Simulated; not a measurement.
# What HF and r²SCAN cost for C4H5FSi

C4H5FSi has 11 atoms, and is taken here as neutral and with spin multiplicity 1. A run at the r²SCAN-D4/def2-SVP level (113 basis functions) finished in 4.2 s, on 2 threads of an AMD EPYC (Zen 3). Every run below took under ten seconds.

Neighbour distances include: Si–C 1.89 Å, C–C 1.26 to 1.32 Å, Si–H 1.49 Å, F–H 0.96 Å. No bond of normal length joins C4H4Si and HF, which come within 1.95 Å. Single points, computed with an electronic-structure code. Each one ran with 2 threads of an AMD EPYC (Zen 3).

| Method | Basis | Energy (hartree) | Wall time | Notes |
| --- | --- | --- | --- | --- |
| r²SCAN-D4 | def2-SVP (113 functions) | −544.14398 | 4.2 s | no search from other starts |
| HF | STO-3G (39 functions) | −535.89200 | 0.77 s |  |

No ratio is drawn from the two times, since the runs differ in settings.

The r²SCAN-D4/def2-SVP run was launched with `dft run input.yaml --threads 2 --pin off --max-ram 4350MiB --events-out events.jsonl --progress --plain --runs-dir runs`.

Times are wall-clock times, each measured once on a shared host, where other jobs can slow it. The program was a development build of December 2026, and later builds may differ in speed. Unless noted, its times include a search for a lower state from other starts. Results belong to these settings; their convergence is not shown here.
